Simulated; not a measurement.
# BaRh2As2 at 3 levels of theory: results, times and hardware

The system is a crystal of composition BaRh2As2. A relaxation of cell and atoms at the r²SCAN level (5 atoms, 12×12×12 k mesh) needed 84 s, on 4 threads of an Arm Neoverse V2. Every run below took under five minutes.

Starting cell: 5 atoms, space group I4/mmm, edges of 7.134 Å, angles of 146.9°, 146.9° and 47.5°, 21.54 Å³ per atom. Relaxations of cell and atoms, computed with an electronic-structure code. Settings: no spin polarisation.
- LDA (plane waves to 420 eV with PAW; 9×9×9 mesh): 61 s on 2 threads of an Intel Xeon Platinum 8259CL (Cascade Lake); relaxed volume 20.14 Å³/atom, no gap
- PBEsol (plane waves to 420 eV with PAW; 9×9×9 mesh): 44 s on 2 threads of an Intel Xeon Platinum 8259CL (Cascade Lake); relaxed volume 20.65 Å³/atom, no gap
- r²SCAN (plane waves to 500 eV with PAW; 12×12×12 mesh): 84 s on 4 threads of an Arm Neoverse V2; relaxed volume 21.40 Å³/atom, no gap

No ratio to LDA is drawn for r²SCAN, since the runs differ in hardware and settings.

The r²SCAN run was launched with `dft run input.yaml --threads 4 --pin off --max-ram 10240MiB --backend cpu --events-out ev --progress --plain --runs-dir out`.

Times are wall-clock times, each measured once on a shared host, where other jobs can slow it. The times of the program are those of a development build of December 2026. The results hold for the settings shown, and need not be converged.
